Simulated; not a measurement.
# The cost of calculations on CH4NOSi

CH4NOSi has 8 atoms, and is taken here as neutral and with spin multiplicity 2. A run at the CCSD(T)/def2-TZVPP level (191 basis functions) needed 2.1 min, on 4 threads of an Arm Neoverse V1.

Neighbour distances include: Si–O 1.63 Å, Si–C 1.86 Å, C–N 1.15 Å, Si–H 1.47 to 1.48 Å. No bond of normal length joins H and CH3NOSi, which come within 3.28 Å. The geometry need not be a minimum. Single points, computed with an electronic-structure code. Settings: unrestricted. Hardware for each run: 4 threads of an Arm Neoverse V1.

| Method | Basis | Energy (hartree) | Correlation energy (hartree) | Wall time | Notes |
| --- | --- | --- | --- | --- | --- |
| LDA | def2-TZVPP (191 functions) | −457.45861 | – | 1.0 s |  |
| PBE-D4 | def2-TZVPP (191 functions) | −459.65151 | – | 1.9 s |  |
| B97M-V | def2-TZVPP (191 functions) | −459.88742 | – | 9.0 s |  |
| r²SCAN-D4 | def2-TZVPP (191 functions) | −459.87763 | – | 4.4 s |  |
| HF | STO-3G (28 functions) | −452.80569 | – | 0.15 s |  |
| B3LYP-D4 | def2-TZVPP (191 functions) | −460.02920 | – | 2.8 s |  |
| PBE0-D4 | def2-TZVPP (191 functions) | −459.68065 | – | 3.0 s |  |
| ωB97M-V | def2-TZVPP (191 functions) | −459.91795 | – | 8.0 s |  |
| B2PLYP | def2-TZVPP (191 functions) | −459.75847 | – | 4.1 s | 8 frozen orbitals |
| MP2 | def2-QZVPP (361 functions) | −459.25724 | −0.74629 | 19 s | 8 frozen orbitals |
| RPA@PBE | def2-TZVPP (191 functions) | −459.57068 | −1.12409 | 3.4 s | 8 frozen orbitals |
| CCSD(T) | def2-TZVPP (191 functions) | −459.23780 | −0.74370 | 2.1 min | 8 frozen orbitals |

No ratio to PBE-D4/def2-TZVPP is drawn for the higher levels, because of different settings or searches for a lower state.

The CCSD(T)/def2-TZVPP run was launched with `dft run in.yaml --threads 4 --pin off --events-out ev --progress --plain --max-ram 9574MiB`.

Each time is the wall time of a single run on a host shared with other jobs, which makes it rough. The times of the program are those of a development build of December 2026. Unless noted, its times include a search for a lower state from other starts. Results belong to these settings; their convergence is not shown here.
